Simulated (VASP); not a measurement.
Ni4BSi8 at 3 levels of theory: results, times and hardware

The system is a supercell of composition Ni4BSi8. A run at the r²SCAN level (13 atoms, 3×3×3 k mesh) finished in 9.5 min in VASP, with 1 MPI rank on an AMD EPYC (Zen 5). Every run below took under ten minutes.

Cell: 13 atoms, edges of 5.443 Å, angles of 90°, 12.40 Å³ per atom. Single points with forces, stress and fields on a grid, run with VASP 6.6.1. Settings: a 3×3×3 k mesh; no spin polarisation.

Method  Basis                    Gap (eV)  Pressure (GPa)  Largest force (eV/Å)  Wall time  Hardware
LDA     PAW (B, Ni, Si), 520 eV  none      −0.6            0.315                 61 s       1 MPI rank, Intel Xeon 6975P-C (Granite Rapids)
PBEsol  PAW (B, Ni, Si), 520 eV  none      3.1             0.045                 71 s       1 MPI rank, Intel Xeon 6975P-C (Granite Rapids)
r²SCAN  PAW (B, Ni, Si), 580 eV  none      3.0             0.167                 9.5 min    1 MPI rank, AMD EPYC (Zen 5)

No ratio to LDA is drawn for r²SCAN, since the runs differ in hardware and settings. The time of r²SCAN includes a first step with PBE, which took 2.5 min.

Each step of the r²SCAN run was launched with:
    mpirun -np 1 vasp_std > vasp.out

Times are wall-clock times, each measured once on a host shared with other jobs, which makes it rough. The results hold for the settings shown, and need not be converged.
